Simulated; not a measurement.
# What HF and r²SCAN cost for C4H3ClF2O2

C4H3ClF2O2 (SMILES O=C=COC(F)(F)CCl) has 12 atoms, and is taken here as neutral and with spin multiplicity 1. A run at the r²SCAN-D4/def2-SVP level (145 basis functions) finished in 2.3 s, on 4 threads of an Arm Neoverse V1. Every run below took under ten seconds.

Neighbour distances include: C–Cl 1.77 Å, C–F 1.34 to 1.38 Å, C–O 1.16 to 1.40 Å, C–C 1.30 to 1.54 Å. Single points, computed with an electronic-structure code. Each one ran with 4 threads of an Arm Neoverse V1.
- r²SCAN-D4 (def2-SVP, 145 functions; no search from other starts): 2.3 s; energy −963.70844 hartree
- HF (STO-3G, 52 functions): 0.26 s; energy −949.62211 hartree

No cost ratio is given, since the runs differ in settings.

The r²SCAN-D4/def2-SVP run was launched with `dft run input.yaml --threads 4 --pin off --max-ram 7830MiB --events-out events.jsonl --progress --plain --runs-dir runs`.

Times are wall-clock times, each measured once on a host shared with other jobs, which makes it rough. The times of the program are those of a development build of December 2026. Unless noted, its times include a search for a lower state from other starts. Results belong to these settings; their convergence is not shown here.
